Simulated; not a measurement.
Timings for CH2NSi: PBE, CCSD(T) and more

CH2NSi has 5 atoms, and is taken here as neutral and with spin multiplicity 2. A run at the CCSD(T)/def2-TZVPP level (132 basis functions) needed 29 s, on 2 threads of an Arm Neoverse V2. Every run below took under a minute.

Neighbour distances include: Si–N 2.03 Å, Si–C 2.04 Å, C–N 1.24 Å, Si–H 1.53 Å. Single points, computed with an electronic-structure code. Settings: def2-TZVPP (132 functions); unrestricted. Each run used 2 threads of an Arm Neoverse V2.

Method     Energy (hartree)  Correlation energy (hartree)  Wall time  Notes
PBE-D4     −383.19783        –                             2.0 s
r²SCAN-D4  −383.37247        –                             5.5 s
B3LYP-D4   −383.48217        –                             2.9 s
PBE0-D4    −383.22138        –                             2.8 s
ωB97M-V    −383.40349        –                             9.0 s
CCSD(T)    −382.81250        −0.48424                      29 s       7 frozen orbitals

No ratio to PBE-D4 is drawn for the higher levels, because of different settings or searches for a lower state.

The CCSD(T) run was launched with:
    dft run in.yaml --threads 2 --pin off --events-out ev --progress --plain --max-ram 4352MiB

Each time is the wall time of a single run on a host shared with other jobs, which makes it rough. The program was a development build of December 2026, and later builds may differ in speed. Unless noted, its times include a search for a lower state from other starts. The results hold for the settings shown, and need not be converged.
